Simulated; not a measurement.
# Li4H4: results and run times by method

Li4H4 has 8 atoms, and is taken here with a charge of −1 and with spin multiplicity 2. A run at the CCSD(T)/def2-TZVPD level (104 basis functions) took 9.0 s, on 4 threads of an Arm Neoverse V2, building on an earlier run. Every run below took under ten seconds.

Neighbour distances: Li–Li 3.00 Å, Li–H 1.68 to 1.69 Å. Single points, run with an electronic-structure code. Settings: def2-TZVPD (104 functions); unrestricted. Each one ran with 4 threads of an Arm Neoverse V2.

| Method | Energy (hartree) | Correlation energy (hartree) | Wall time | Notes |
| --- | --- | --- | --- | --- |
| PBE-D4 | −32.39736 | – | 2.5 s | no search from other starts; started from an earlier run |
| r²SCAN-D4 | −32.47259 | – | 2.6 s | no search from other starts; started from an earlier run |
| PBE0-D4 | −32.41850 | – | 7.5 s |  |
| CCSD(T) | −32.40839 | −0.27982 | 9.0 s | no frozen orbitals; no search from other starts; started from an earlier run |

No ratio to PBE-D4 is drawn for r²SCAN-D4, PBE0-D4 or CCSD(T), because of different settings or a start from an earlier run. The highest filled level lies above zero in at least one run, where the extra charge is then held only by the finite basis.

The CCSD(T) run was launched with `dft run in.yaml --threads 4 --pin off --events-out ev --progress --plain --max-ram 3916MiB`.

Each time is the wall time of a single run on a shared host, where other jobs can slow it. The program was a development build of December 2026, and later builds may differ in speed. Unless noted, its times include a search for a lower state from other starts. The results hold for the settings shown, and need not be converged.
